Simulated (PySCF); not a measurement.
# What OPBE and B3LYP cost for C3H2BrNSSe

C3H2BrNSSe (SMILES [SeH]c1nscc1Br) has 9 atoms, and is taken here as neutral and with spin multiplicity 1. A run at the B3LYP/def2-SVP level (148 basis functions) took 22 s in PySCF, on 1 thread of an Intel Xeon at 2.5 GHz. Every run below took under a minute.

Neighbour distances include: C–Br 1.88 Å, C–Se 1.88 Å, N–S 1.63 Å, C–S 1.71 Å. Single points, run with PySCF 2.14.0 (with in-house routines). Settings: density fitting. Each run used 1 thread of an Intel Xeon at 2.5 GHz.
- OPBE (cc-pVDZ, 138 functions; continuum solvent, dichloromethane): 24 s; energy −5545.45659 hartree, HOMO–LUMO gap 3.68 eV, dipole 2.61 D
- B3LYP (def2-SVP, 148 functions; continuum solvent, acetone): 22 s; energy −5543.36462 hartree, HOMO–LUMO gap 5.09 eV, dipole 2.98 D

No ratio is drawn from the two times, since the runs differ in settings.

Times are wall-clock times, each measured once on a host shared with other jobs, which makes it rough. Results belong to these settings; their convergence is not shown here.
